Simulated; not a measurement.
# What PBE and HSE06 cost for Hf3N2

The system is a crystal of composition Hf3N2. A run at the HSE06 level (5 atoms, 6×6×6 k mesh) needed 1.9 min, on 4 threads of an Arm Neoverse V1.

Starting cell: 5 atoms, space group R3m, edges of 8.175 Å, angles of 22.5°, 14.02 Å³ per atom. Relaxations of cell and atoms, run with an electronic-structure code. Settings: a 12×12×12 k mesh; no spin polarisation.

| Method | Basis | Relaxed volume (Å³/atom) | Gap (eV) | Wall time | Hardware | Notes |
| --- | --- | --- | --- | --- | --- | --- |
| LDA | PAW, 420 eV | 13.29 | none | 22 min | 1 thread, Intel Xeon at 2.5 GHz (Skylake/Cascade Lake) |  |
| PBEsol | PAW, 420 eV | 13.63 | none | 19 min | 1 thread, Intel Xeon at 2.5 GHz (Skylake/Cascade Lake) |  |
| r²SCAN | PAW, 500 eV | 13.90 | none | 10 min | 1 thread, AMD EPYC 9R45 (Zen 5) | also fields on a grid |

No ratio to LDA is drawn for r²SCAN, since the runs differ in hardware and settings.

Another cell: 5 atoms, space group R3m, edges of 8.156 Å, angles of 22.6°, 14.02 Å³ per atom. Single points with forces, stress and populations, computed with an electronic-structure code. Settings: plane waves to 420 eV with PAW; a 6×6×6 k mesh; no spin polarisation. Each one ran with 4 threads of an Arm Neoverse V1.

| Method | Gap (eV) | Pressure (GPa) | Largest force (eV/Å) | Wall time | Notes |
| --- | --- | --- | --- | --- | --- |
| PBE | none | 0.8 | 0.053 | 4.8 s | also fields on a grid |
| HSE06 | none | −1.9 | 0.283 | 1.9 min | also DOS |

No cost ratio is given, since the runs differ in settings.

The HSE06 run was launched with `dft run input.yaml --threads 4 --pin off --max-ram 8192MiB --backend cpu --events-out ev --progress --plain --runs-dir out`.

Times are wall-clock times, each measured once on a host shared with other jobs, which makes it rough. The program was a development build of December 2026, and later builds may differ in speed. The results hold for the settings shown, and need not be converged.
